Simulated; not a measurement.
Timings for TiH2OCl2F2: PBE and r²SCAN

TiH2OCl2F2 has 8 atoms, and is taken here as neutral and with spin multiplicity 1. A geometry optimisation at the r²SCAN-D4/def2-SVP level (119 basis functions) needed 35 s, on 4 threads of an Arm Neoverse V1.

Neighbour distances at the start: Ti–Cl 2.18 to 2.33 Å, Ti–F 1.72 Å, O–H 0.97 to 0.99 Å. No bond of normal length joins TiCl2F2 and H2O, which come within 2.57 Å. Geometry optimisation, computed with an electronic-structure code. Settings: def2-SVP (119 functions). r²SCAN-D4 took 35 s on 4 threads of an Arm Neoverse V1. Result: energy −2045.48578 hartree, dipole 3.91 D.

Neighbour distances at the start: Ti–Cl 2.18 to 2.19 Å, Ti–F 1.73 to 1.80 Å, O–H 0.98 to 0.99 Å. No bond of normal length joins TiCl2F2 and H2O, which come within 2.12 Å. Geometry optimisation, computed with an electronic-structure code. Settings: def2-SVP (119 functions). PBE-D4 took 16 s on 4 threads of an Arm Neoverse V1. Result: energy −2044.82481 hartree, dipole 3.60 D.

The r²SCAN-D4 run was launched with:
    dft run input.yaml --threads 4 --pin off --max-ram 5120MiB --backend cpu --events-out ev --progress --plain --runs-dir out

Times are wall-clock times, each measured once on a host shared with other jobs, which makes it rough. The program was a development build of December 2026, and later builds may differ in speed. Unless noted, its times include a search for a lower state from other starts. The results hold for the settings shown, and need not be converged.
